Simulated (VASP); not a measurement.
Timings for NaMnCl3: PBE and r²SCAN

The system is a crystal of composition NaMnCl3. A run at the r²SCAN level (10 atoms, 4×4×4 k mesh) took 26 min in VASP, with 1 MPI rank on an Intel Xeon.

Cell: 10 atoms, space group R-3, edges of 7.282 Å, angles of 53.8°, 23.36 Å³ per atom. Single points with forces, stress and populations, computed with VASP 6.6.1. Settings: plane waves to 520 eV with PAW (Cl, Mn_pv, Na_pv); spin-polarised.

Method  k mesh  Gap (eV)  Pressure (GPa)  Largest force (eV/Å)  Net moment (μB)  Wall time  Hardware
PBE     5×5×5   2.28      0.6             0.099                 10.00            9.5 min    1 MPI rank, Intel Xeon 6975P-C (Granite Rapids)
r²SCAN  4×4×4   3.82      −0.4            0.077                 0.00             26 min     1 MPI rank, Intel Xeon

No cost ratio is given, since the runs differ in hardware and settings. The time of r²SCAN includes a first step with PBE, which took 6.2 min.

Each step of the r²SCAN run was launched with:
    mpirun -np 1 vasp_std > vasp.out

Times are wall-clock times, each measured once on a host shared with other jobs, which makes it rough. Gaps are read on the k mesh, which can miss the band edges. The results hold for the settings shown, and need not be converged.
